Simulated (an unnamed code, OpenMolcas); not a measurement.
# How long does CCSD(T) take for CH5NS?

CH5NS (SMILES NCS) has 8 atoms, and is taken here as neutral and with spin multiplicity 1. A run at the CCSD(T)/def2-TZVPP level (174 basis functions) needed 24 s in the unnamed code, on 2 threads of an Arm Neoverse V2.

Neighbour distances include: C–S 1.81 Å, C–N 1.44 Å, S–H 1.34 Å, N–H 1.01 Å. Single points, run with the unnamed code. Each one ran with 2 threads of an Arm Neoverse V2.

| Method | Basis | Energy (hartree) | Correlation energy (hartree) | HOMO–LUMO gap (eV) | Dipole (D) | Wall time | Notes |
| --- | --- | --- | --- | --- | --- | --- | --- |
| LDA | def2-TZVPP (174 functions) | −491.88606 | – | 5.10 | – | 0.80 s |  |
| revPBE-D4 | def2-TZVPP (174 functions) | −494.01395 | – | 5.20 | – | 1.3 s |  |
| B97M-V | def2-TZVPP (174 functions) | −493.98573 | – | 5.75 | – | 6.0 s |  |
| r²SCAN-D4 | def2-TZVPP (174 functions) | −494.01380 | – | 5.88 | 2.59 | 3.3 s | also forces |
| HSE06-D4 | def2-TZVPP (174 functions) | −493.83706 | – | 6.56 | – | 2.0 s |  |
| PBE0-D4 | def2-TZVPP (174 functions) | −493.85023 | – | 7.34 | – | 1.8 s |  |
| ωB97X-V | def2-TZVPP (174 functions) | −494.00855 | – | 11.76 | – | 5.5 s |  |
| B2PLYP | def2-TZVPP (174 functions) | −493.88733 | – | – | – | 3.3 s | 7 frozen orbitals |
| MP2 | def2-QZVPP (334 functions) | −493.42883 | −0.61530 | – | – | 11 s | 7 frozen orbitals |
| RPA@PBE | def2-TZVPP (174 functions) | −493.71794 | −0.95367 | – | – | 2.8 s | 7 frozen orbitals |
| CCSD(T) | def2-TZVPP (174 functions) | −493.43111 | −0.63401 | – | – | 24 s | 7 frozen orbitals |

At the same numerical settings on the same kind of machine, B2PLYP/def2-TZVPP took about 2.5 times as long as revPBE-D4/def2-TZVPP, RPA@PBE/def2-TZVPP about 2.1 times and CCSD(T)/def2-TZVPP about 18 times. No ratio to revPBE-D4/def2-TZVPP is drawn for r²SCAN-D4/def2-TZVPP or MP2/def2-QZVPP, since the runs differ in settings.

Another geometry was used too. Neighbour distances include: C–S 1.84 Å, C–N 1.43 Å, S–H 1.33 Å, N–H 1.01 Å. Single points, run with OpenMolcas 26.06. Each one ran with 1 thread of an Arm Neoverse V2.

| Method | Basis | Energy (hartree) | Correlation energy (hartree) | HOMO–LUMO gap (eV) | Dipole (D) | Notes |
| --- | --- | --- | --- | --- | --- | --- |
| HF | def2-SVP (71 functions) | −492.54358 | – | 13.86 | 2.87 | also forces |
| B3LYP | 6-31G* (59 functions) | −494.03443 | – | 7.16 | 3.00 | Cartesian functions; also forces |
| MP2 | def2-SVP (71 functions) | −492.99344 | −0.44986 | – | – | 7 frozen orbitals |
| CISD | MIDI (41 functions) | −490.42860 | −0.24069 | – | – | 7 frozen orbitals |
| CCSD | def2-SVP (71 functions) | −493.03450 | −0.49092 | – | – | 7 frozen orbitals |

MP2/def2-SVP gives 92 % of the correlation energy of CCSD/def2-SVP.

The CCSD(T)/def2-TZVPP run was launched with `dft run in.yaml --threads 2 --pin off --events-out ev --progress --plain --max-ram 4352MiB`.

Times are wall-clock times, each measured once on a host shared with other jobs, which makes it rough. The unnamed code was a development build of December 2026, and later builds may differ in speed. Unless noted, its times include a search for a lower state from other starts. The results hold for the settings shown, and need not be converged.
